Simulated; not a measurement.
# How long does CCSD(T) take for C6H6N2?

C6H6N2 (SMILES Cn1cccc1C#N) has 14 atoms, and is taken here as neutral and with spin multiplicity 1. A run at the CCSD(T)/def2-SVP level (142 basis functions) needed 50 s, on 4 threads of an Arm Neoverse N1. Every run below took under a minute.

Neighbour distances: C–N 1.17 to 1.45 Å, C–C 1.39 to 1.41 Å, C–H 1.09 to 1.10 Å. Single points, run with an electronic-structure code. Each one ran with 4 threads of an Arm Neoverse N1.

| Method | Basis | Energy (hartree) | Correlation energy (hartree) | Wall time | Notes |
| --- | --- | --- | --- | --- | --- |
| MP2 | def2-TZVPP (332 functions) | −341.04465 | −1.34885 | 18 s | 8 frozen orbitals |
| CCSD(T) | def2-SVP (142 functions) | −340.51608 | −1.19661 | 50 s | 8 frozen orbitals |

No cost ratio is given, since the runs differ in settings.

Another geometry was used too. Neighbour distances: C–N 1.15 to 1.44 Å, C–C 1.38 to 1.40 Å, C–H 1.07 to 1.09 Å. Single point, run with an electronic-structure code. Settings: def2-SVP (142 functions); no search from other starts. r²SCAN-D4 took 2.7 s on 4 threads of an Arm Neoverse N1. Result: energy −341.27930 hartree.

The CCSD(T)/def2-SVP run was launched with `dft run input.yaml --threads 4 --pin off --max-ram 7830MiB --events-out events.jsonl --progress --plain --runs-dir runs`.

Times are wall-clock times, each measured once on a shared host, where other jobs can slow it. The times of the program are those of a development build of December 2026. Unless noted, its times include a search for a lower state from other starts. Results belong to these settings; their convergence is not shown here.
